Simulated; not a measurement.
# How long does RPA@PBE take for MoSe2?

MoSe2 has 3 atoms, and is taken here with a charge of −1 and with spin multiplicity 2. A run at the RPA@PBE/def2-TZVPD level (154 basis functions) finished in 7.0 s, on 4 threads of an Intel Xeon Platinum 8488C (Sapphire Rapids), building on an earlier run.

Neighbour distances: Mo–Se 2.29 Å. Single points, computed with an electronic-structure code. Settings: unrestricted; no search from other starts. Each one ran with 4 threads of an Intel Xeon Platinum 8488C (Sapphire Rapids).

| Method | Basis | Energy (hartree) | Correlation energy (hartree) | Wall time | Notes |
| --- | --- | --- | --- | --- | --- |
| PBE-D4 | def2-TZVPD (154 functions) | −4870.75040 | – | 6.0 s | core potential; started from an earlier run |
| B97M-V | def2-TZVPD (154 functions) | −4870.54788 | – | 31 s | core potential; started from an earlier run |
| r²SCAN-D4 | def2-TZVPD (154 functions) | −4871.45294 | – | 16 s | core potential; started from an earlier run |
| HF | cc-pVTZ-DK (163 functions) | −8902.41987 | – | 17 s |  |
| BHLYP-D4 | def2-TZVPD (154 functions) | −4871.28489 | – | 14 s | core potential; started from an earlier run |
| HSE06-D4 | def2-TZVPD (154 functions) | −4870.85741 | – | 12 s | core potential; started from an earlier run |
| r²SCAN0-D4 | def2-TZVPD (154 functions) | −4871.37963 | – | 20 s | core potential; started from an earlier run |
| MP2 | def2-TZVPD (154 functions) | −4868.25879 | −0.93392 | 9.0 s | 18 frozen orbitals; core potential; started from an earlier run |
| RPA@PBE | def2-TZVPD (154 functions) | −4868.61232 | −1.36396 | 7.0 s | 18 frozen orbitals; core potential; started from an earlier run |

No ratio to PBE-D4/def2-TZVPD is drawn for the higher levels, because of a start from an earlier run. ⟨S²⟩ of the unrestricted determinant reaches 1.82, against 0.75 for a pure spin state.

The RPA@PBE/def2-TZVPD run was launched with `dft run in.yaml --threads 4 --pin off --events-out ev --progress --plain --max-ram 3916MiB`.

Times are wall-clock times, each measured once on a shared host, where other jobs can slow it. The program was a development build of December 2026, and later builds may differ in speed. Results belong to these settings; their convergence is not shown here.
